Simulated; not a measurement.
# What PBE and CCSD(T) cost for BSiH4ClF2

BSiH4ClF2 has 9 atoms, and is taken here as neutral and with spin multiplicity 1. A run at the CCSD(T)/def2-TZVPP level (233 basis functions) needed 2.0 min, on 4 threads of an Intel Xeon at 2.5 GHz. Every run below took under five minutes.

Neighbour distances include: Si–Cl 2.42 Å, B–Cl 1.94 Å, B–F 1.34 Å, Si–H 1.47 to 1.70 Å. The geometry comes from a search for a transition state. Single points, run with an electronic-structure code. Each run used 4 threads of an Intel Xeon at 2.5 GHz.

| Method | Basis | Energy (hartree) | Correlation energy (hartree) | HOMO–LUMO gap (eV) | Wall time | Notes |
| --- | --- | --- | --- | --- | --- | --- |
| BLYP-D4 | def2-TZVPP (233 functions) | −976.83080 | – | – | 3.1 s |  |
| PBE-D4 | def2-TZVPP (233 functions) | −976.29041 | – | – | 3.2 s |  |
| B97M-V | def2-TZVPP (233 functions) | −976.60382 | – | – | 10 s |  |
| r²SCAN-D4 | def2-TZVPP (233 functions) | −976.70595 | – | – | 5.5 s |  |
| HF | STO-3G (37 functions) | −963.01006 | – | – | 0.30 s |  |
| B3LYP-D4 | def2-TZVPP (233 functions) | −976.91196 | – | – | 4.8 s |  |
| PBE0-D4 | def2-TZVPP (233 functions) | −976.36171 | – | 7.00 | 5.5 s |  |
| ωB97M-V | def2-TZVPP (233 functions) | −976.74539 | – | – | 12 s |  |
| PBE-QIDH | def2-TZVPP (233 functions) | −976.16272 | – | – | 9.5 s | 13 frozen orbitals |
| MP2 | def2-QZVPP (431 functions) | −975.59748 | −1.02925 | – | 28 s | 13 frozen orbitals |
| RPA@PBE | def2-TZVPP (233 functions) | −975.99177 | −1.52784 | – | 7.0 s | 13 frozen orbitals |
| CCSD(T) | def2-TZVPP (233 functions) | −975.55536 | −1.01913 | – | 2.0 min | 13 frozen orbitals |

On like hardware and at like settings, PBE-QIDH/def2-TZVPP took about 3.0 times as long as PBE-D4/def2-TZVPP, RPA@PBE/def2-TZVPP about 2.2 times and CCSD(T)/def2-TZVPP about 37 times. No ratio to PBE-D4/def2-TZVPP is drawn for MP2/def2-QZVPP, since the runs differ in settings.

The CCSD(T)/def2-TZVPP run was launched with `dft run in.yaml --threads 4 --pin off --events-out ev --progress --plain --max-ram 9574MiB`.

Times are wall-clock times, each measured once on a host shared with other jobs, which makes it rough. The times of the program are those of a development build of December 2026. Unless noted, its times include a search for a lower state from other starts. The results hold for the settings shown, and need not be converged.
